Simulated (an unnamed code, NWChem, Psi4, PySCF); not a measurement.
# KI: results and run times by method

KI (SMILES [K][I]) has 2 atoms, and is taken here as neutral and with spin multiplicity 3, which need not be its ground state. A run at the full CI/STO-3G level (40 basis functions) finished in 12 s in the unnamed code, on 1 thread of an Arm Neoverse V1.

Neighbour distances: K–I 3.05 Å. Single points, computed with the unnamed code. Settings: unrestricted. Hardware for each run: 1 thread of an Arm Neoverse V1.

| Method | Basis | Energy (hartree) | Correlation energy (hartree) | Wall time | Notes |
| --- | --- | --- | --- | --- | --- |
| BLYP | def2-TZVPPD (95 functions) | −897.51929 | – | 44 s | core potential |
| PBE | def2-TZVPPD (95 functions) | −897.34365 | – | 51 s | core potential |
| r²SCAN | def2-TZVPPD (95 functions) | −897.65241 | – | 3.5 min | core potential |
| HF | def2-TZVPPD (95 functions) | −895.79115 | – | 13 s | core potential |
| B3LYP | def2-TZVPPD (95 functions) | −897.68781 | – | 36 s | core potential |
| PBE0 | def2-TZVPPD (95 functions) | −897.41870 | – | 28 s | core potential |
| ωB97M-V | def2-TZVPPD (95 functions) | −897.53044 | – | 4.4 min | core potential |
| B2PLYP | def2-TZVPPD (95 functions) | −897.26063 | – | 36 s | 9 frozen orbitals; core potential |
| MP2 | def2-TZVPPD (95 functions) | −896.42581 | −0.63467 | 15 s | 9 frozen orbitals; core potential |
| RPA@PBE | def2-TZVPPD (95 functions) | −896.63436 | −0.85815 | 79 s | 9 frozen orbitals; core potential |
| CCSD(T) | def2-TZVPPD (95 functions) | −896.42510 | −0.63395 | 48 s | 9 frozen orbitals; core potential |
| CCSDT | STO-3G (40 functions) | −7443.75659 | −0.01644 | 6.9 s | 23 frozen orbitals |
| CCSDT(Q) | STO-3G (40 functions) | −7443.75656 | −0.01642 | 13 s | 23 frozen orbitals |
| full CI | STO-3G (40 functions) | −7443.75656 | – | 12 s | 23 frozen orbitals |

No ratio to PBE/def2-TZVPPD is drawn for the higher levels, because of different settings or searches for a lower state. MP2/def2-TZVPPD gives 100 % of the correlation energy of CCSD(T)/def2-TZVPPD.

The geometry is the same as above. Single points, run with Psi4 1.11. Settings: def2-TZVPPD (95 functions); unrestricted; core potential.

| Method | Energy (hartree) | Correlation energy (hartree) | Dipole (D) | Hardware | Notes |
| --- | --- | --- | --- | --- | --- |
| PBE | −897.34365 | – | 2.19 | 1 thread, AMD EPYC 7R43 (Zen 3) |  |
| M06-L | −897.71867 | – | 3.63 | 1 thread, Intel Xeon Platinum 8259CL (Cascade Lake) |  |
| HF | −895.79115 | – | 4.06 | 1 thread, Intel Xeon 6975P-C (Granite Rapids) |  |
| PBE0 | −897.41869 | – | 2.69 | 1 thread, Intel Xeon Platinum 8259CL (Cascade Lake) |  |
| B2PLYP | −897.26063 | – | – | 1 thread, AMD EPYC 7R43 (Zen 3) | 9 frozen orbitals; density fitting for correlation |
| MP2 | −896.42581 | −0.63467 | – | 1 thread, Intel Xeon 6975P-C (Granite Rapids) | 9 frozen orbitals |
| MP3 | −896.40689 | −0.61574 | – | 1 thread, Intel Xeon Platinum 8259CL (Cascade Lake) | 9 frozen orbitals |
| CCSD | −896.41515 | −0.62400 | – | 1 thread, AMD EPYC 7R43 (Zen 3) | 9 frozen orbitals |

MP2 gives 102 % of the correlation energy of CCSD.

The geometry is the same as above. Single points, computed with NWChem 7.3.0. Settings: def2-TZVPPD (95 functions); unrestricted; core potential.

| Method | Energy (hartree) | Correlation energy (hartree) | Dipole (D) | Hardware | Notes |
| --- | --- | --- | --- | --- | --- |
| PBE | −897.34365 | – | 2.18 | 1 thread, AMD EPYC 9R45 (Zen 5) |  |
| r²SCAN | −897.65242 | – | 2.82 | 1 thread, AMD EPYC 9R45 (Zen 5) |  |
| HF | −895.79115 | – | 4.06 | 1 thread, Intel Xeon Platinum 8559C (Emerald Rapids) |  |
| B3LYP | −897.68781 | – | 2.34 | 1 thread, AMD EPYC 9R45 (Zen 5) |  |
| B2PLYP | −897.26063 | – | – | 1 thread, AMD EPYC 9R45 (Zen 5) | 9 frozen orbitals |
| MP2 | −896.42581 | −0.63467 | – | 1 thread, Intel Xeon Platinum 8559C (Emerald Rapids) | 9 frozen orbitals |

The geometry is the same as above. Single points, computed with PySCF 2.14.0. Settings: def2-TZVPPD (95 functions); unrestricted; core potential.

| Method | Energy (hartree) | Correlation energy (hartree) | Dipole (D) | Hardware | Notes |
| --- | --- | --- | --- | --- | --- |
| PBE | −897.34365 | – | 2.19 | 1 thread, Arm Neoverse V1 |  |
| r²SCAN | −897.65242 | – | 2.82 | 1 thread, Arm Neoverse V1 |  |
| PBE0 | −897.41869 | – | 2.69 | 1 thread, Arm Neoverse V1 |  |
| B2PLYP | −897.25397 | – | – | 1 thread, Arm Neoverse V2 | 9 frozen orbitals |
| CCSD(T) | −896.41870 | −0.63429 | – | 1 thread, Arm Neoverse V1 | 9 frozen orbitals |

The full CI/STO-3G run was launched with `dft run input.yaml --threads 1 --pin off --max-ram 2610MiB --events-out events.jsonl --progress --plain --runs-dir runs`.

Each time is the wall time of a single run on a host shared with other jobs, which makes it rough. The unnamed code was a development build of December 2026, and later builds may differ in speed. Unless noted, its times include a search for a lower state from other starts. The results hold for the settings shown, and need not be converged.
